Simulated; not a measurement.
# Timings for C4H7BrOSi: r²SCAN, CCSD(T) and more

C4H7BrOSi (SMILES CC=C(C=O)[SiH2]Br) has 14 atoms, and is taken here as neutral and with spin multiplicity 1. A run at the CCSD(T)/def2-SVP level (155 basis functions) finished in 50 s, on 4 threads of an Arm Neoverse V2.

Neighbour distances include: Si–Br 2.23 Å, Si–C 1.88 Å, C–O 1.22 Å, C–C 1.36 to 1.49 Å. Single points, run with an electronic-structure code. Hardware for each run: 4 threads of an Arm Neoverse V2.
- MP2 (def2-TZVPP, 343 functions; 19 frozen orbitals): 13 s; energy −3093.15928 hartree, correlation energy −1.27095 hartree
- CCSD(T) (def2-SVP, 155 functions; 19 frozen orbitals): 50 s; energy −3092.33784 hartree, correlation energy −1.13047 hartree

No cost ratio is given, since the runs differ in settings.

Another geometry was used too. Neighbour distances include: Si–Br 2.22 Å, Si–C 1.89 Å, C–O 1.21 Å, C–C 1.34 to 1.48 Å. Single point, computed with an electronic-structure code. Settings: def2-SVP (155 functions); no search from other starts. r²SCAN-D4 took 2.0 s on 4 threads of an Arm Neoverse V2. Result: energy −3094.78921 hartree.

The CCSD(T)/def2-SVP run was launched with `dft run input.yaml --threads 4 --pin off --max-ram 7830MiB --events-out events.jsonl --progress --plain --runs-dir runs`.

Times are wall-clock times, each measured once on a shared host, where other jobs can slow it. The program was a development build of December 2026, and later builds may differ in speed. Unless noted, its times include a search for a lower state from other starts. The results hold for the settings shown, and need not be converged.
